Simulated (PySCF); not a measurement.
How long does PBE0 take for C5H10NOPSi?

C5H10NOPSi (SMILES CN(C)c1occ([SiH3])p1) has 19 atoms, and is taken here as neutral and with spin multiplicity 1. An NMR calculation at the PBE0/pcSseg-1 level (217 basis functions) needed 41 s in PySCF, on 1 thread of an Intel Xeon Platinum 8488C (Sapphire Rapids). Every run below took under a minute.

Neighbour distances include: C–P 1.75 to 1.80 Å, Si–C 1.86 Å, C–O 1.34 to 1.36 Å, C–N 1.36 to 1.44 Å. NMR calculations, computed with PySCF 2.14.0 (with in-house routines). Settings: pcSseg-1 (217 functions); density fitting. Each one ran with 1 thread of an Intel Xeon Platinum 8488C (Sapphire Rapids).

Method     Mean C shielding (ppm)  Mean H shielding (ppm)  HOMO–LUMO gap (eV)  Wall time  Notes
CAM-B3LYP  68.1                    27.58                   7.69                55 s
PBE0       73.7                    27.42                   5.47                41 s       continuum solvent, cyclohexane

No ratio is drawn from the two times, since the runs differ in settings.

Each time is the wall time of a single run on a shared host, where other jobs can slow it. The results hold for the settings shown, and need not be converged.
